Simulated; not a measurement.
# The cost of calculations on C2H3F2O

C2H3F2O (SMILES CO[C+](F)F) has 8 atoms, and is taken here with a charge of +1 and with spin multiplicity 1. A run at the CCSD(T)/def2-SVP level (85 basis functions) finished in 9.0 s, on 1 thread of an AMD EPYC (Zen 3). Every run below took under ten seconds.

Neighbour distances: C–F 1.26 to 1.27 Å, C–O 1.23 to 1.50 Å, C–H 1.10 Å. Single points, run with an electronic-structure code. Each one ran with 1 thread of an AMD EPYC (Zen 3).

| Method | Basis | Energy (hartree) | Correlation energy (hartree) | Wall time | Notes |
| --- | --- | --- | --- | --- | --- |
| MP2 | def2-TZVPP (197 functions) | −352.09781 | −1.02834 | 5.4 s | 5 frozen orbitals |
| CCSD(T) | def2-SVP (85 functions) | −351.48373 | −0.84911 | 9.0 s | 5 frozen orbitals |

No ratio is drawn from the two times, since the runs differ in settings.

Another geometry was used too. Neighbour distances: C–F 1.27 to 1.28 Å, C–O 1.22 to 1.45 Å, C–H 1.09 Å. Single point, run with an electronic-structure code. Settings: def2-SVP (85 functions); no search from other starts. r²SCAN-D4 took 5.4 s on 1 thread of an AMD EPYC (Zen 3). Result: energy −352.15551 hartree.

The CCSD(T)/def2-SVP run was launched with `dft run input.yaml --threads 1 --pin off --max-ram 2610MiB --events-out events.jsonl --progress --plain --runs-dir runs`.

Each time is the wall time of a single run on a host shared with other jobs, which makes it rough. The times of the program are those of a development build of December 2026. Unless noted, its times include a search for a lower state from other starts. Results belong to these settings; their convergence is not shown here.
